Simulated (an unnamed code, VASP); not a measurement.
# Ga32Al31GeN64 at 2 levels of theory: results, times and hardware

The system is a supercell of composition Ga32Al31GeN64 with a charge of −1 per cell. A relaxation of the atoms at the HSE06 level (128 atoms, 1×1×1 k mesh) finished in 7.6 min in the unnamed code, on 16 threads of an Intel Xeon Platinum 8259CL (Cascade Lake).

Starting cell: 128 atoms, edges of 12.602, 12.602 and 10.165 Å, angles of 90°, 90° and 120°, 10.92 Å³ per atom. Relaxation of the atoms, computed with the unnamed code. Further output: field gradients. Settings: plane waves to 420 eV with PAW; a 1×1×1 k mesh; no spin polarisation. HSE06 took 7.6 min on 16 threads of an Intel Xeon Platinum 8259CL (Cascade Lake). Result: gap 1.73 eV.

At one k point in this cell, the results of HSE06 may be off.

Cell: 128 atoms, edges of 12.602, 12.602 and 10.165 Å, angles of 90°, 90° and 120°, 10.92 Å³ per atom. Its atoms' positions may differ from those above. Single point with forces, stress and fields on a grid, run with VASP 6.6.1. Settings: plane waves to 520 eV with PAW (Al, Ga_d, Ge_d, N); a 1×1×1 k mesh; no spin polarisation; PBE. Result: largest force 0.025 eV/Å.

A busy host probably lengthened the run of PBE.

The HSE06 run was launched with `dft run input.yaml --threads 16 --pin off --max-ram 45056MiB --backend cpu --events-out ev --progress --plain --runs-dir out`.

Each time is the wall time of a single run on a shared host, where other jobs can slow it. The times of the unnamed code are those of a development build of December 2026. Gaps lie between the cell's highest filled and lowest empty level on the k mesh. Results belong to these settings; their convergence is not shown here.
